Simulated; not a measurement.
# How long does CCSD(T) take for SiHSeO?

SiHSeO has 4 atoms, and is taken here as neutral and with spin multiplicity 2. A run at the CCSD(T)/def2-TZVPP level (135 basis functions) needed 2.0 min, on 2 threads of an Arm Neoverse V2.

Neighbour distances: Se–O 2.04 Å, Si–O 1.69 Å, O–H 0.96 Å. Single points, computed with an electronic-structure code. Settings: def2-TZVPP (135 functions); unrestricted. Each run used 2 threads of an Arm Neoverse V2.

| Method | Energy (hartree) | Correlation energy (hartree) | Wall time | Notes |
| --- | --- | --- | --- | --- |
| PBE-D4 | −2766.22810 | – | 9.0 s |  |
| r²SCAN-D4 | −2766.72677 | – | 30 s |  |
| B3LYP-D4 | −2766.87261 | – | 11 s |  |
| PBE0-D4 | −2766.32179 | – | 9.5 s |  |
| ωB97M-V | −2766.63948 | – | 32 s |  |
| CCSD(T) | −2764.79788 | −0.61300 | 2.0 min | 15 frozen orbitals |

No ratio to PBE-D4 is drawn for the higher levels, because of different settings or searches for a lower state. ⟨S²⟩ of the unrestricted determinant reaches 1.13, against 0.75 for a pure spin state. The T1 diagnostic reaches 0.046, so coupled cluster is less dependable here than usual.

The CCSD(T) run was launched with `dft run in.yaml --threads 2 --pin off --events-out ev --progress --plain --max-ram 4352MiB`.

Times are wall-clock times, each measured once on a host shared with other jobs, which makes it rough. The program was a development build of December 2026, and later builds may differ in speed. Unless noted, its times include a search for a lower state from other starts. Results belong to these settings; their convergence is not shown here.
